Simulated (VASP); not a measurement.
# How long does r²SCAN take for Co3ZnN?

The system is a crystal of composition Co3ZnN. A run at the r²SCAN+SOC level (5 atoms, 5×5×5 shifted k mesh) took 19 min in VASP, with 1 MPI rank on an Intel Xeon Platinum 8559C (Emerald Rapids).

Cell: 5 atoms, space group Pm-3m, edges of 3.709 Å, angles of 90°, 10.21 Å³ per atom. Single point with populations and fields on a grid, run with VASP 6.6.1. Settings: plane waves to 600 eV with PAW (Co, N, Zn); a 6×6×6 k mesh; noncollinear spin. PBEsol took 13 min with 1 MPI rank on an Intel Xeon Platinum 8375C (Ice Lake). Result: no gap, pressure −4.0 GPa.

Another cell: 5 atoms, space group Pm-3m, edges of 3.651 Å, angles of 90°, 9.74 Å³ per atom. Single point with populations and fields on a grid, run with VASP 6.6.1. Settings: plane waves to 660 eV with PAW (Co, N, Zn); a 5×5×5 shifted k mesh; noncollinear spin. r²SCAN+SOC took 19 min with 1 MPI rank on an Intel Xeon Platinum 8559C (Emerald Rapids). Result: pressure 15.8 GPa.

The time of r²SCAN+SOC includes a first step with PBE, which took 5.6 min.

Each step of the r²SCAN+SOC run was launched with `mpirun -np 1 vasp_ncl > vasp.out`.

Times are wall-clock times, each measured once on a shared host, where other jobs can slow it. Results belong to these settings; their convergence is not shown here.
